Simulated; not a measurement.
# CH3LiSi: results and run times by method

CH3LiSi (SMILES [Li][Si]C) has 6 atoms, and is taken here as neutral and with spin multiplicity 1. A run at the CCSD(T)/def2-TZVPP level (134 basis functions) needed 13 s, on 1 thread of an Arm Neoverse V2. Every run below took under a minute.

Neighbour distances: Si–C 1.94 Å, Li–Si 2.41 Å, C–H 1.09 to 1.10 Å. Single points, computed with an electronic-structure code. Each one ran with 1 thread of an Arm Neoverse V2.

| Method | Basis | Energy (hartree) | Wall time | Notes |
| --- | --- | --- | --- | --- |
| r²SCAN-D4 | def2-SVP (56 functions) | −336.63424 | 1.4 s | no search from other starts |
| HF | STO-3G (22 functions) | −332.00860 | 0.10 s |  |

No cost ratio is given, since the runs differ in settings.

Another geometry was used too. Neighbour distances: Si–C 1.94 Å, Li–Si 2.63 Å, C–H 1.10 to 1.11 Å. Single point, run with an electronic-structure code. Settings: def2-TZVPP (134 functions). CCSD(T) (6 frozen orbitals) took 13 s on 1 thread of an Arm Neoverse V2. Result: energy −336.30634 hartree, correlation energy −0.37364 hartree.

The CCSD(T)/def2-TZVPP run was launched with `dft run input.yaml --threads 1 --pin off --max-ram 2610MiB --events-out events.jsonl --progress --plain --runs-dir runs`.

Each time is the wall time of a single run on a host shared with other jobs, which makes it rough. The program was a development build of December 2026, and later builds may differ in speed. Unless noted, its times include a search for a lower state from other starts. The results hold for the settings shown, and need not be converged.
